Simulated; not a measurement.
# C4H4F2O: results and run times by method

C4H4F2O (SMILES FC1=CC(F)CO1) has 11 atoms, and is taken here as neutral and with spin multiplicity 1. A run at the r²SCAN-D4/def2-SVP level (118 basis functions) took 2.5 s, on 2 threads of an Arm Neoverse V1. Every run below took under ten seconds.

Neighbour distances: C–F 1.32 to 1.39 Å, C–O 1.34 to 1.43 Å, C–C 1.33 to 1.54 Å, C–H 1.07 to 1.10 Å. Single points, computed with an electronic-structure code. Each run used 2 threads of an Arm Neoverse V1.

| Method | Basis | Energy (hartree) | Wall time | Notes |
| --- | --- | --- | --- | --- |
| r²SCAN-D4 | def2-SVP (118 functions) | −429.16535 | 2.5 s | no search from other starts |
| HF | STO-3G (39 functions) | −421.84661 | 0.22 s |  |

No cost ratio is given, since the runs differ in settings.

The r²SCAN-D4/def2-SVP run was launched with `dft run input.yaml --threads 2 --pin off --max-ram 4350MiB --events-out events.jsonl --progress --plain --runs-dir runs`.

Times are wall-clock times, each measured once on a host shared with other jobs, which makes it rough. The program was a development build of December 2026, and later builds may differ in speed. Unless noted, its times include a search for a lower state from other starts. Results belong to these settings; their convergence is not shown here.
